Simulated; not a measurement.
# How long does CCSD(T) take for Cs2Cl2?

Cs2Cl2 has 4 atoms, and is taken here with a charge of −1 and with spin multiplicity 4, which need not be its ground state. A run at the CCSD(T)/def2-TZVPD level (156 basis functions) took 23 s, on 4 threads of an Arm Neoverse V2, building on an earlier run. Every run below took under a minute.

Neighbour distances: Cs–Cl 3.46 Å. Single points, run with an electronic-structure code. Settings: def2-TZVPD (156 functions); unrestricted; no search from other starts; core potential; started from an earlier run. Each one ran with 4 threads of an Arm Neoverse V2.

| Method | Energy (hartree) | Correlation energy (hartree) | Wall time | Notes |
| --- | --- | --- | --- | --- |
| PBE-D4 | −960.47906 | – | 3.7 s |  |
| revPBE-D4 | −960.73701 | – | 3.7 s |  |
| B97M-V | −960.61998 | – | 23 s |  |
| r²SCAN-D4 | −960.79514 | – | 11 s |  |
| HF | −958.83743 | – | 3.9 s |  |
| BHLYP-D4 | −960.71928 | – | 5.5 s |  |
| PBE0-D4 | −960.53277 | – | 5.0 s |  |
| ωB97X-V | −960.66285 | – | 19 s |  |
| RPA@PBE | −959.79449 | −0.99248 | 6.0 s | 10 frozen orbitals |
| CCSD(T) | −959.50248 | −0.66504 | 23 s | 10 frozen orbitals |

No ratio to PBE-D4 is drawn for the higher levels, because of different settings or a start from an earlier run. The highest filled level lies above zero in at least one run, where the extra charge is then held only by the finite basis.

The CCSD(T) run was launched with `dft run in.yaml --threads 4 --pin off --events-out ev --progress --plain --max-ram 3916MiB`.

Each time is the wall time of a single run on a host shared with other jobs, which makes it rough. The program was a development build of December 2026, and later builds may differ in speed. Results belong to these settings; their convergence is not shown here.
